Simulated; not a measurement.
# What PBE and r²SCAN cost for IrBr3

The system is a crystal of composition IrBr3. A relaxation of cell and atoms at the r²SCAN level (8 atoms, 6×6×6 k mesh) needed 3.3 min, on 4 threads of an Arm Neoverse N1. Every run below took under five minutes.

Starting cell: 8 atoms, space group C2/m, edges of 6.408, 6.408 and 6.518 Å, angles of 99°, 99° and 120°, 27.51 Å³ per atom. Relaxations of cell and atoms, computed with an electronic-structure code. Settings: a 6×6×6 k mesh; no spin polarisation.

| Method | Basis | Relaxed volume (Å³/atom) | Gap (eV) | Wall time | Hardware |
| --- | --- | --- | --- | --- | --- |
| PBE | PAW, 420 eV | 30.77 | 1.49 | 4.1 min | 1 thread, Arm Neoverse V2 |
| r²SCAN | PAW, 500 eV | 27.80 | 1.82 | 3.3 min | 4 threads, Arm Neoverse N1 |

No ratio is drawn from the two times, since the runs differ in hardware and settings.

The r²SCAN run was launched with `dft run input.yaml --threads 4 --pin off --max-ram 8192MiB --backend cpu --events-out ev --progress --plain --runs-dir out`.

Each time is the wall time of a single run on a host shared with other jobs, which makes it rough. The times of the program are those of a development build of December 2026. Gaps are read on the k mesh, which can miss the band edges. Results belong to these settings; their convergence is not shown here.
